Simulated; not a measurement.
# C5H9NO2 at 2 levels of theory: results, times and hardware

C5H9NO2 (SMILES CNC(=O)C1CCO1) has 17 atoms, and is taken here as neutral and with spin multiplicity 1. A run at the r²SCAN-D4/def2-SVP level (157 basis functions) finished in 2.5 s, on 4 threads of an Arm Neoverse V1.

Neighbour distances include: C–O 1.21 to 1.43 Å, C–N 1.34 to 1.44 Å, C–C 1.53 to 1.54 Å, N–H 1.01 Å. Single points, run with an electronic-structure code. Each run used 4 threads of an Arm Neoverse V1.
- r²SCAN-D4 (def2-SVP, 157 functions; no search from other starts): 2.5 s; energy −400.60794 hartree
- HF (STO-3G, 49 functions): 0.24 s; energy −393.66321 hartree

No ratio is drawn from the two times, since the runs differ in settings.

The r²SCAN-D4/def2-SVP run was launched with `dft run input.yaml --threads 4 --pin off --max-ram 7830MiB --events-out events.jsonl --progress --plain --runs-dir runs`.

Each time is the wall time of a single run on a shared host, where other jobs can slow it. The program was a development build of December 2026, and later builds may differ in speed. Unless noted, its times include a search for a lower state from other starts. Results belong to these settings; their convergence is not shown here.
